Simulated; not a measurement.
# How long does r²SCAN take for KBrF4?

The system is a crystal of composition KBrF4. A relaxation of cell and atoms at the r²SCAN+rVV10 level (6 atoms, 6×6×6 k mesh) took 4.1 min, on 2 threads of an Intel Xeon at 2.7 GHz. Every run below took under five minutes.

Starting cell: 6 atoms, space group Immm, edges of 5.453 Å, angles of 94.8°, 113.7° and 120.9°, 19.71 Å³ per atom. Relaxation of cell and atoms, computed with an electronic-structure code. Further output: fields on a grid. Settings: plane waves to 500 eV with PAW; a 6×6×6 k mesh; no spin polarisation. r²SCAN+rVV10 took 4.1 min on 2 threads of an Intel Xeon at 2.7 GHz. Result: relaxed volume 17.03 Å³/atom, gap 3.61 eV.

Starting cell: 6 atoms, space group P1, edges of 5.405, 5.457 and 5.525 Å, angles of 95.2°, 113.9° and 121°, 19.65 Å³ per atom. Relaxation of cell and atoms, run with an electronic-structure code. Further output: fields on a grid. Settings: plane waves to 420 eV with PAW; a 4×4×4 k mesh; no spin polarisation. PBEsol took 2.9 min on 2 threads of an Arm Neoverse V1. Result: relaxed volume 21.70 Å³/atom, gap 3.69 eV.

The r²SCAN+rVV10 run was launched with `dft run input.yaml --threads 2 --pin off --max-ram 2211MiB --backend cpu --events-out ev --progress --plain --runs-dir out`.

Times are wall-clock times, each measured once on a host shared with other jobs, which makes it rough. The times of the program are those of a development build of December 2026. Gaps are read on the k mesh, which can miss the band edges. The results hold for the settings shown, and need not be converged.
